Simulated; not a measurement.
# How long does B3LYP take for CH4BFS?

CH4BFS (SMILES FCBS) has 8 atoms, and is taken here as neutral and with spin multiplicity 1. A geometry optimisation at the B3LYP/def2-SVP level (80 basis functions) needed 8.0 s, on 1 thread of an AMD EPYC 9R45 (Zen 5).

Neighbour distances include: B–S 1.75 Å, C–F 1.39 Å, B–C 1.59 Å, S–H 1.33 Å. Single points, computed with an electronic-structure code. Each one ran with 2 threads of an Arm Neoverse V1.
- r²SCAN-D4 (def2-SVP, 80 functions; no search from other starts): 1.4 s; energy −563.04867 hartree
- HF (STO-3G, 28 functions): 0.10 s; energy −555.34002 hartree

No ratio is drawn from the two times, since the runs differ in settings.

Neighbour distances at the start include: B–S 1.76 Å, C–F 1.38 Å, B–C 1.58 Å, S–H 1.33 Å. Geometry optimisation, run with an electronic-structure code. Settings: def2-SVP (80 functions). B3LYP took 8.0 s on 1 thread of an AMD EPYC 9R45 (Zen 5). Result: energy −563.17837 hartree, dipole 1.89 D.

The B3LYP/def2-SVP run was launched with `dft run input.yaml --threads 1 --pin off --max-ram 2048MiB --backend cpu --events-out ev --progress --plain --runs-dir out`.

Each time is the wall time of a single run on a host shared with other jobs, which makes it rough. The times of the program are those of a development build of December 2026. Unless noted, its times include a search for a lower state from other starts. The results hold for the settings shown, and need not be converged.
